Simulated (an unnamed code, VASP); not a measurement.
# How long does r²SCAN take for MgSnP2?

The system is a crystal of composition MgSnP2. A relaxation of cell and atoms at the r²SCAN+rVV10 level (8 atoms, 12×12×2 k mesh) needed 4.4 h in VASP, with 1 MPI rank on an AMD EPYC (Zen 5).

Starting cell: 8 atoms, space group P6_3/mmc, edges of 3.738, 3.738 and 13.136 Å, angles of 90°, 90° and 120°, 19.87 Å³ per atom. Relaxation of cell and atoms, run with VASP 6.6.1. Settings: plane waves to 660 eV with PAW (Mg, P, Sn_d); a 12×12×2 k mesh; no spin polarisation. r²SCAN+rVV10 took 4.4 h with 1 MPI rank on an AMD EPYC (Zen 5). Result: relaxed volume 20.06 Å³/atom, no gap.

The time of r²SCAN+rVV10 includes a first relaxation with PBE, which took 45 min.

Starting cell: 8 atoms, space group P6_3/mmc, edges of 3.905, 3.905 and 15.139 Å, angles of 90°, 90° and 120°, 25.00 Å³ per atom. Relaxation of cell and atoms, computed with the unnamed code. Settings: plane waves to 420 eV with PAW; a 6×6×2 k mesh; no spin polarisation; PBEsol. Result: relaxed volume 19.87 Å³/atom, no gap.

Each step of the r²SCAN+rVV10 run was launched with `mpirun -np 1 vasp_std > vasp.out`.

Times are wall-clock times, each measured once on a shared host, where other jobs can slow it. The results hold for the settings shown, and need not be converged.
